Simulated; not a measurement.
# What PBEsol and HSE06 cost for Zr36N47

The system is a supercell of composition Zr36N47 with a charge of +2 per cell. A run at the HSE06 level (83 atoms, 1×1×1 k mesh) took 52 s, on one NVIDIA H100 GPU and 4 threads of an AMD EPYC 7R13 (Zen 3), building on an earlier run. Every run below took under a minute.

Cell: 83 atoms, edges of 9.660, 9.799 and 10.770 Å, angles of 90°, 12.28 Å³ per atom. Single points with forces, populations, field gradients and analysis of states, run with an electronic-structure code. Settings: plane waves to 420 eV with PAW (an earlier set); spin-polarised; total moment held; started from an earlier run. Each one ran with one NVIDIA H100 GPU and 4 threads of an AMD EPYC 7R13 (Zen 3).

| Method | k mesh | Gap (eV) | Largest force (eV/Å) | Net moment (μB) | Wall time |
| --- | --- | --- | --- | --- | --- |
| PBEsol | 2×2×2 shifted | 0.53 | 0.280 | 1.00 | 24 s |
| HSE06 | 1×1×1 | 1.39 | 0.212 | 1.00 | 52 s |

No ratio is drawn from the two times, since the runs differ in settings.

Times are wall-clock times, each measured once on a host shared with other jobs, which makes it rough. Other jobs may have used the GPU too. The program was a development build of December 2026, and later builds may differ in speed. With spin, its times can include a search for a lower state. Gaps lie between the cell's highest filled and lowest empty level on the k mesh. The results hold for the settings shown, and need not be converged.
